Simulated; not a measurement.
CH7BOSSi: results and run times by method

CH7BOSSi (SMILES CB[SiH](O)S) has 12 atoms, and is taken here as neutral and with spin multiplicity 1. A geometry optimisation at the r²SCAN/6-31G* level (97 basis functions) needed 91 s, on 2 threads of an Arm Neoverse V1. Every run below took under five minutes.

Neighbour distances at the start include: Si–S 2.13 Å, Si–O 1.70 Å, B–Si 1.93 Å, B–C 1.54 Å. Geometry optimisations, computed with an electronic-structure code.

Method   Basis                     Energy (hartree)  Dipole (D)  Wall time  Hardware                    Notes
PBE-D4   def2-SVP (113 functions)  −829.30800        0.49        33 s       4 threads, Arm Neoverse V1
r²SCAN   6-31G* (97 functions)     −829.94160        2.90        91 s       2 threads, Arm Neoverse V1
PBE0-D4  STO-3G (40 functions)     −820.13129        1.45        2.9 min    1 thread, Arm Neoverse N1   no search from other starts

No ratio to PBE-D4/def2-SVP is drawn for r²SCAN/6-31G* or PBE0-D4/STO-3G, since the runs differ in hardware and settings.

The r²SCAN/6-31G* run was launched with:
    dft run input.yaml --threads 2 --pin off --max-ram 3072MiB --backend cpu --events-out ev --progress --plain --runs-dir out

Times are wall-clock times, each measured once on a host shared with other jobs, which makes it rough. The program was a development build of December 2026, and later builds may differ in speed. Unless noted, its times include a search for a lower state from other starts. Results belong to these settings; their convergence is not shown here.
